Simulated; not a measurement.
# What HF and r²SCAN cost for C3H3FO2

C3H3FO2 (SMILES O=C=COCF) has 9 atoms, and is taken here as neutral and with spin multiplicity 1. A run at the r²SCAN-D4/def2-SVP level (99 basis functions) took 1.6 s, on 2 threads of an Arm Neoverse V1. Every run below took under ten seconds.

Neighbour distances: C–F 1.38 Å, C–O 1.16 to 1.40 Å, C–C 1.30 Å, C–H 1.08 to 1.10 Å. Single points, computed with an electronic-structure code. Each one ran with 2 threads of an Arm Neoverse V1.
- r²SCAN-D4 (def2-SVP, 99 functions; no search from other starts): 1.6 s; energy −365.87945 hartree
- HF (STO-3G, 33 functions): 0.14 s; energy −359.58258 hartree

No cost ratio is given, since the runs differ in settings.

The r²SCAN-D4/def2-SVP run was launched with `dft run input.yaml --threads 2 --pin off --max-ram 4350MiB --events-out events.jsonl --progress --plain --runs-dir runs`.

Times are wall-clock times, each measured once on a host shared with other jobs, which makes it rough. The program was a development build of December 2026, and later builds may differ in speed. Unless noted, its times include a search for a lower state from other starts. Results belong to these settings; their convergence is not shown here.
